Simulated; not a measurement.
# How long does CCSD(T) take for CH3BOSi?

CH3BOSi has 7 atoms, and is taken here as neutral and with spin multiplicity 1. A run at the CCSD(T)/def2-TZVPP level (177 basis functions) needed 33 s, on 2 threads of an Arm Neoverse V2. Every run below took under a minute.

Neighbour distances include: Si–C 1.78 Å, B–Si 2.13 Å, C–O 1.34 Å, B–C 1.45 Å. Single points, run with an electronic-structure code. Settings: def2-TZVPP (177 functions). Each one ran with 2 threads of an Arm Neoverse V2.

| Method | Energy (hartree) | Correlation energy (hartree) | HOMO–LUMO gap (eV) | Wall time | Notes |
| --- | --- | --- | --- | --- | --- |
| PBE-D4 | −429.16290 | – | – | 1.9 s |  |
| r²SCAN-D4 | −429.36791 | – | – | 3.8 s |  |
| B3LYP-D4 | −429.50569 | – | – | 2.9 s |  |
| PBE0-D4 | −429.19184 | – | 5.46 | 2.5 s |  |
| ωB97M-V | −429.40362 | – | – | 8.0 s |  |
| CCSD(T) | −428.73638 | −0.66094 | – | 33 s | 8 frozen orbitals |

With matching settings and hardware, r²SCAN-D4 took about 2.1 times as long as PBE-D4, ωB97M-V about 4.3 times and CCSD(T) about 18 times.

The CCSD(T) run was launched with `dft run in.yaml --threads 2 --pin off --events-out ev --progress --plain --max-ram 4352MiB`.

Times are wall-clock times, each measured once on a shared host, where other jobs can slow it. The program was a development build of December 2026, and later builds may differ in speed. Unless noted, its times include a search for a lower state from other starts. The results hold for the settings shown, and need not be converged.
